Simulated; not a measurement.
# BSiHF4 at 2 levels of theory: results, times and hardware

BSiHF4 (SMILES F[BH-](F)[Si+](F)F) has 7 atoms, and is taken here as neutral and with spin multiplicity 1. A run at the r²SCAN-D4/def2-SVP level (93 basis functions) took 5.7 s, on 1 thread of an AMD EPYC (Zen 3). Every run below took under ten seconds.

Neighbour distances: Si–F 1.60 Å, B–Si 2.13 Å, B–F 1.35 Å, B–H 1.19 Å. Single points, run with an electronic-structure code. Each run used 1 thread of an AMD EPYC (Zen 3).

| Method | Basis | Energy (hartree) | HOMO–LUMO gap (eV) | Wall time | Notes |
| --- | --- | --- | --- | --- | --- |
| r²SCAN-D4 | def2-SVP (93 functions) | −713.85094 | 3.37 | 5.7 s | no search from other starts |
| HF | STO-3G (35 functions) | −702.79071 | – | 0.76 s |  |

No cost ratio is given, since the runs differ in settings.

The r²SCAN-D4/def2-SVP run was launched with `dft run input.yaml --threads 1 --pin off --max-ram 2610MiB --events-out events.jsonl --progress --plain --runs-dir runs`.

Times are wall-clock times, each measured once on a shared host, where other jobs can slow it. The times of the program are those of a development build of December 2026. Unless noted, its times include a search for a lower state from other starts. Results belong to these settings; their convergence is not shown here.
